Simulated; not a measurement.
# C5H8SSi: results and run times by method

C5H8SSi (SMILES C#CC1CCS[SiH2]1) has 15 atoms, and is taken here as neutral and with spin multiplicity 1. A run at the r²SCAN-D4/def2-SVP level (146 basis functions) needed 1.7 s, on 4 threads of an Arm Neoverse V2.

Neighbour distances include: Si–S 2.14 Å, C–S 1.84 Å, Si–C 1.92 Å, C–C 1.20 to 1.53 Å. Single points, computed with an electronic-structure code. Each run used 4 threads of an Arm Neoverse V2.

| Method | Basis | Energy (hartree) | Wall time | Notes |
| --- | --- | --- | --- | --- |
| r²SCAN-D4 | def2-SVP (146 functions) | −882.45671 | 1.7 s | no search from other starts |
| HF | STO-3G (51 functions) | −870.43704 | 0.18 s |  |

No cost ratio is given, since the runs differ in settings.

The r²SCAN-D4/def2-SVP run was launched with `dft run input.yaml --threads 4 --pin off --max-ram 7830MiB --events-out events.jsonl --progress --plain --runs-dir runs`.

Times are wall-clock times, each measured once on a shared host, where other jobs can slow it. The times of the program are those of a development build of December 2026. Unless noted, its times include a search for a lower state from other starts. Results belong to these settings; their convergence is not shown here.
